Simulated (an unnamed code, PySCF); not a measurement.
C4H6N2OS: results and run times by method

C4H6N2OS (SMILES COc1snnc1C) has 14 atoms, and is taken here as neutral and with spin multiplicity 1. An NMR calculation at the PBE0/pcSseg-1 level (173 basis functions) finished in 17 s in PySCF, on 1 thread of an Intel Xeon 6975P-C (Granite Rapids).

Neighbour distances include: N–S 1.67 Å, C–S 1.73 Å, C–O 1.33 to 1.41 Å, N–N 1.25 Å. NMR calculations, computed with PySCF 2.14.0 (with in-house routines). Settings: density fitting. Each run used 1 thread of an Intel Xeon 6975P-C (Granite Rapids).

Method     Basis                     Mean C shielding (ppm)  Mean H shielding (ppm)  HOMO–LUMO gap (eV)  Wall time  Notes
LDA        STO-3G (50 functions)     152.7                   29.79                   3.61                5.2 s      also field gradients and a triplet excitation
BHandHLYP  pcSseg-1 (173 functions)  85.2                    28.47                   7.93                15 s
PBE0       pcSseg-1 (173 functions)  86.5                    28.29                   5.97                17 s       also field gradients

No ratio to LDA/STO-3G is drawn for BHandHLYP/pcSseg-1 or PBE0/pcSseg-1, since the runs differ in settings.

Another geometry was used too. Neighbour distances include: N–S 1.67 Å, C–S 1.72 Å, C–O 1.33 to 1.41 Å, N–N 1.25 Å. Single point, run with the unnamed code. Settings: def2-SVP (146 functions); no search from other starts; r²SCAN-D4 on 4 threads of an Arm Neoverse V1. Result: energy −738.30894 hartree.

The r²SCAN-D4/def2-SVP run was launched with:
    dft run input.yaml --threads 4 --pin off --max-ram 7830MiB --events-out events.jsonl --progress --plain --runs-dir runs

Times are wall-clock times, each measured once on a shared host, where other jobs can slow it. Results belong to these settings; their convergence is not shown here.
